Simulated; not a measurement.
# What r²SCAN and CCSD(T) cost for C5H8ClNO

C5H8ClNO (SMILES C=CNC(=O)CCCl) has 16 atoms, and is taken here as neutral and with spin multiplicity 1. A run at the CCSD(T)/def2-SVP level (156 basis functions) needed 2.0 min, on 2 threads of an Arm Neoverse V1.

Neighbour distances include: C–Cl 1.79 Å, C–O 1.21 Å, C–N 1.37 to 1.39 Å, C–C 1.34 to 1.52 Å. Single points, run with an electronic-structure code. Each one ran with 2 threads of an Arm Neoverse V1.

| Method | Basis | Energy (hartree) | Correlation energy (hartree) | Wall time | Notes |
| --- | --- | --- | --- | --- | --- |
| MP2 | def2-TZVPP (371 functions) | −784.39152 | −1.44010 | 26 s | 12 frozen orbitals |
| CCSD(T) | def2-SVP (156 functions) | −783.68278 | −1.25805 | 2.0 min | 12 frozen orbitals |

No ratio is drawn from the two times, since the runs differ in settings.

Another geometry was used too. Neighbour distances include: C–Cl 1.79 Å, C–O 1.21 Å, C–N 1.36 to 1.39 Å, C–C 1.32 to 1.53 Å. Single point, computed with an electronic-structure code. Settings: def2-SVP (156 functions); no search from other starts. r²SCAN-D4 took 4.8 s on 2 threads of an Arm Neoverse V1. Result: energy −784.92685 hartree, HOMO–LUMO gap 4.74 eV.

The CCSD(T)/def2-SVP run was launched with `dft run input.yaml --threads 2 --pin off --max-ram 5220MiB --events-out events.jsonl --progress --plain --runs-dir runs`.

Each time is the wall time of a single run on a shared host, where other jobs can slow it. The program was a development build of December 2026, and later builds may differ in speed. Unless noted, its times include a search for a lower state from other starts. The results hold for the settings shown, and need not be converged.
